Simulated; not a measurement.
What PBE and HSE06 cost for Ti32O64F

The system is a supercell of composition Ti32O64F with a charge of −1 per cell. A run at the HSE06 level (97 atoms, 1×1×1 k mesh) took 4.6 min, on 8 threads of an Arm Neoverse V1. Every run below took under five minutes.

Cell: 97 atoms, edges of 11.017, 11.017 and 13.134 Å, angles of 53.4°, 53.4° and 73.2°, 10.54 Å³ per atom. Single points with forces, computed with an electronic-structure code. Settings: no spin polarisation. Each run used 8 threads of an Arm Neoverse V1.

Method  Basis                         k mesh         Gap (eV)  Largest force (eV/Å)  Wall time
PBE     PAW (an earlier set), 420 eV  1×1×1 shifted  2.21      0.114                 30 s
r²SCAN  PAW (an earlier set), 500 eV  1×1×1          2.44      0.146                 24 s
HSE06   PAW (an earlier set), 420 eV  1×1×1          3.62      0.487                 4.6 min

No ratio to PBE is drawn for r²SCAN or HSE06, since the runs differ in settings.

The HSE06 run was launched with:
    dft run input.yaml --threads 8 --pin off --max-ram 19783MiB --backend cpu --events-out ev --progress --plain --runs-dir out

Times are wall-clock times, each measured once on a host shared with other jobs, which makes it rough. The times of the program are those of a development build of December 2026. Gaps lie between the cell's highest filled and lowest empty level on the k mesh. The 1×1×1 mesh is coarse, and a denser one would cost more. The results hold for the settings shown, and need not be converged.
